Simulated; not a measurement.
# AlSi2H7O at 11 levels of theory: results, times and hardware

AlSi2H7O (SMILES [AlH2][O][SiH2][SiH3]) has 11 atoms, and is taken here as neutral and with spin multiplicity 1. A run at the CCSD(T)/def2-TZVPP level (255 basis functions) took 1.8 min, on 4 threads of an Arm Neoverse V1. Every run below took under five minutes.

Neighbour distances include: Si–Si 2.34 Å, Si–O 1.63 Å, Al–O 1.68 Å, Si–H 1.49 Å. Single points, run with an electronic-structure code. Each one ran with 4 threads of an Arm Neoverse V1.

| Method | Basis | Energy (hartree) | Correlation energy (hartree) | HOMO–LUMO gap (eV) | Dipole (D) | Wall time | Notes |
| --- | --- | --- | --- | --- | --- | --- | --- |
| LDA | def2-TZVPP (255 functions) | −897.00073 | – | 4.54 | – | 1.4 s |  |
| revPBE-D4 | def2-TZVPP (255 functions) | −900.79621 | – | 4.74 | – | 2.4 s |  |
| B97M-V | def2-TZVPP (255 functions) | −900.76077 | – | 5.13 | – | 12 s |  |
| r²SCAN-D4 | def2-TZVPP (255 functions) | −900.86235 | – | 5.31 | 0.54 | 5.5 s | also forces |
| HSE06-D4 | def2-TZVPP (255 functions) | −900.51515 | – | 5.84 | – | 3.8 s |  |
| PBE0-D4 | def2-TZVPP (255 functions) | −900.53922 | – | 6.60 | – | 3.4 s |  |
| ωB97X-V | def2-TZVPP (255 functions) | −900.82676 | – | 10.77 | – | 9.5 s |  |
| PBE-QIDH | def2-TZVPP (255 functions) | −900.26735 | – | – | – | 6.0 s | 16 frozen orbitals |
| MP2 | def2-QZVPP (477 functions) | −899.51612 | −0.61006 | – | – | 22 s | 16 frozen orbitals |
| RPA@PBE | def2-TZVPP (255 functions) | −899.85319 | −1.03970 | – | – | 4.8 s | 16 frozen orbitals |
| CCSD(T) | def2-TZVPP (255 functions) | −899.51992 | −0.64369 | – | – | 1.8 min | 16 frozen orbitals |

At the same numerical settings on the same kind of machine, PBE-QIDH/def2-TZVPP took about 4.3 times as long as LDA/def2-TZVPP, RPA@PBE/def2-TZVPP about 3.4 times and CCSD(T)/def2-TZVPP about 75 times. No ratio to LDA/def2-TZVPP is drawn for r²SCAN-D4/def2-TZVPP or MP2/def2-QZVPP, since the runs differ in settings.

The CCSD(T)/def2-TZVPP run was launched with `dft run in.yaml --threads 4 --pin off --events-out ev --progress --plain --max-ram 10444MiB`.

Times are wall-clock times, each measured once on a shared host, where other jobs can slow it. The program was a development build of December 2026, and later builds may differ in speed. Unless noted, its times include a search for a lower state from other starts. Results belong to these settings; their convergence is not shown here.
